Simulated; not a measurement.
# How long does RPA@PBE take for C5H12O?

C5H12O (SMILES CCCOCC) has 18 atoms, and is taken here as neutral and with spin multiplicity 3, which need not be its ground state. A run at the RPA@PBE/6-31G* level (114 basis functions) took 39 s, on 1 thread of an Arm Neoverse V2. Every run below took under a minute.

Neighbour distances: C–O 1.41 Å, C–C 1.51 to 1.52 Å, C–H 1.09 to 1.10 Å. Single points, computed with an electronic-structure code. Settings: unrestricted. Each run used 1 thread of an Arm Neoverse V2.
- HF (3-21G, 78 functions): 5.7 s; energy −269.34922 hartree
- B3LYP (6-31G*, 114 functions): 56 s; energy −272.67640 hartree
- RPA@PBE (6-31G*, 114 functions; 6 frozen orbitals): 39 s; energy −272.16779 hartree, correlation energy −1.39848 hartree

No ratio to HF/3-21G is drawn for B3LYP/6-31G* or RPA@PBE/6-31G*, since the runs differ in settings.

The RPA@PBE/6-31G* run was launched with `dft run input.yaml --threads 1 --pin off --max-ram 3480MiB --events-out events.jsonl --progress --plain --runs-dir runs`.

Each time is the wall time of a single run on a shared host, where other jobs can slow it. The program was a development build of December 2026, and later builds may differ in speed. Unless noted, its times include a search for a lower state from other starts. The results hold for the settings shown, and need not be converged.
